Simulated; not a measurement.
Ru16O: results and run times by method

The system is a slab of composition Ru16O. A run at the r²SCAN level (17 atoms, 6×6×1 k mesh) took 48 s, on 4 threads of an Intel Xeon Platinum 8488C (Sapphire Rapids). Every run below took under a minute.

Cell: 17 atoms, edges of 5.400, 5.400 and 22.915 Å, angles of 90°, 90° and 60°. Single points with forces, computed with an electronic-structure code. Settings: a 6×6×1 k mesh; no spin polarisation.

Method  Basis        Gap (eV)  Largest force (eV/Å)  Wall time  Hardware
PBE     PAW, 420 eV  none      0.798                 25 s       4 threads, Intel Xeon Platinum 8488C (Sapphire Rapids)
PBEsol  PAW, 420 eV  none      0.965                 27 s       4 threads, Intel Xeon Platinum 8488C (Sapphire Rapids)
r²SCAN  PAW, 500 eV  none      0.855                 48 s       4 threads, Intel Xeon Platinum 8488C (Sapphire Rapids)
r²SCAN  PAW, 500 eV  none      0.855                 6.7 s      1 × NVIDIA H100 + 2 threads, AMD EPYC 7R13 (Zen 3)

No ratio to PBE is drawn for r²SCAN (CPU) or r²SCAN (GPU), since the runs differ in hardware or settings. The forces show that the atoms are well away from equilibrium.

The r²SCAN (CPU) run was launched with:
    dft run input.yaml --threads 4 --pin off --max-ram 8192MiB --backend cpu --events-out ev --progress --plain --runs-dir out

Times are wall-clock times, each measured once on a host shared with other jobs, which makes it rough. Other jobs may have used the GPU too. The times of the program are those of a development build of December 2026. Results belong to these settings; their convergence is not shown here.
